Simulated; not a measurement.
What HF and r²SCAN cost for C2H5AlCl

C2H5AlCl has 9 atoms, and is taken here as neutral and with spin multiplicity 2. A run at the r²SCAN-D4/def2-SVP level (89 basis functions) finished in 3.3 s, on 2 threads of an Arm Neoverse V1. Every run below took under ten seconds.

Neighbour distances include: Al–Cl 2.26 Å, C–Cl 1.81 Å, Al–C 1.96 Å, C–C 1.48 Å. Single points, run with an electronic-structure code. Settings: unrestricted. Hardware for each run: 2 threads of an Arm Neoverse V1.

Method     Basis                    Energy (hartree)  Wall time  Notes
r²SCAN-D4  def2-SVP (89 functions)  −781.39036        3.3 s      no search from other starts
HF         STO-3G (33 functions)    −771.26669        0.18 s

No ratio is drawn from the two times, since the runs differ in settings.

The r²SCAN-D4/def2-SVP run was launched with:
    dft run input.yaml --threads 2 --pin off --max-ram 4350MiB --events-out events.jsonl --progress --plain --runs-dir runs

Each time is the wall time of a single run on a shared host, where other jobs can slow it. The times of the program are those of a development build of December 2026. Unless noted, its times include a search for a lower state from other starts. The results hold for the settings shown, and need not be converged.
